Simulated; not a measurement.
# The cost of calculations on SnSiNH4Br

SnSiNH4Br has 8 atoms, and is taken here as neutral and with spin multiplicity 1. A run at the r²SCAN-D4/def2-SVP level (110 basis functions) needed 2.7 s, on 2 threads of an Arm Neoverse V1. Every run below took under ten seconds.

Neighbour distances include: Sn–Br 2.56 Å, Si–N 1.70 Å, Sn–H 2.01 Å, Si–H 1.49 Å. No bond of normal length joins SnHBr and SiNH3, which come within 2.80 Å. Single points, computed with an electronic-structure code. Hardware for each run: 2 threads of an Arm Neoverse V1.
- r²SCAN-D4 (def2-SVP, 110 functions; no search from other starts; core potential): 2.7 s; energy −3134.66020 hartree
- HF (STO-3G, 63 functions): 1.1 s; energy −8849.55164 hartree

No ratio is drawn from the two times, since the runs differ in settings.

The r²SCAN-D4/def2-SVP run was launched with `dft run input.yaml --threads 2 --pin off --max-ram 4350MiB --events-out events.jsonl --progress --plain --runs-dir runs`.

Times are wall-clock times, each measured once on a shared host, where other jobs can slow it. The times of the program are those of a development build of December 2026. Unless noted, its times include a search for a lower state from other starts. Results belong to these settings; their convergence is not shown here.
